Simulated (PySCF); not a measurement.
# What PW91 and PBE0 cost for C5H13PSi

C5H13PSi (SMILES CC1CCPC1[SiH3]) has 20 atoms, and is taken here as neutral and with spin multiplicity 1. A TDDFT calculation at the PBE0/def2-SVPD level (252 basis functions) took 38 s in PySCF, on 1 thread of an AMD EPYC 7B13 (Zen 3). Every run below took under a minute.

Neighbour distances include: C–P 1.86 to 1.88 Å, Si–C 1.91 Å, C–C 1.52 to 1.53 Å, P–H 1.40 Å. TDDFT calculations with polarisability, computed with PySCF 2.14.0 (with in-house routines). Settings: def2-SVPD (252 functions); density fitting. Each one ran with 1 thread of an AMD EPYC 7B13 (Zen 3).
- PW91 (3 singlets; continuum solvent, cyclohexane): 29 s; lowest singlet excitation 5.30 eV, HOMO–LUMO gap 5.19 eV
- CAM-B3LYP (6 singlets and 5 triplets; Tamm–Dancoff): 42 s; lowest singlet excitation 6.28 eV, HOMO–LUMO gap 9.19 eV
- PBE0 (6 singlets and 2 triplets): 38 s; lowest singlet excitation 5.96 eV, HOMO–LUMO gap 7.07 eV

No ratio to PW91 is drawn for CAM-B3LYP or PBE0, since the runs differ in settings.

Times are wall-clock times, each measured once on a shared host, where other jobs can slow it. The results hold for the settings shown, and need not be converged.
